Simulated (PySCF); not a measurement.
# C3H9F2PSi at 2 levels of theory: results, times and hardware

C3H9F2PSi (SMILES C[Si](C)(C)P(F)F) has 16 atoms, and is taken here as neutral and with spin multiplicity 1. An NMR calculation at the PBE0/pcSseg-1 level (178 basis functions) finished in 36 s in PySCF, on 1 thread of an AMD EPYC 7R43 (Zen 3).

Neighbour distances: Si–P 2.31 Å, P–F 1.64 Å, Si–C 1.87 to 1.88 Å, C–H 1.10 Å. NMR calculations, computed with PySCF 2.14.0 (with in-house routines). Settings: pcSseg-1 (178 functions); density fitting. Hardware for each run: 1 thread of an AMD EPYC 7R43 (Zen 3).

| Method | Mean C shielding (ppm) | Mean H shielding (ppm) | HOMO–LUMO gap (eV) | Wall time | Notes |
| --- | --- | --- | --- | --- | --- |
| CAM-B3LYP | 188.3 | 31.08 | 8.70 | 41 s |  |
| PBE0 | 190.6 | 30.93 | 6.29 | 36 s | continuum solvent, acetone; also field gradients |

No cost ratio is given, since the runs differ in settings.

Each time is the wall time of a single run on a host shared with other jobs, which makes it rough. Results belong to these settings; their convergence is not shown here.
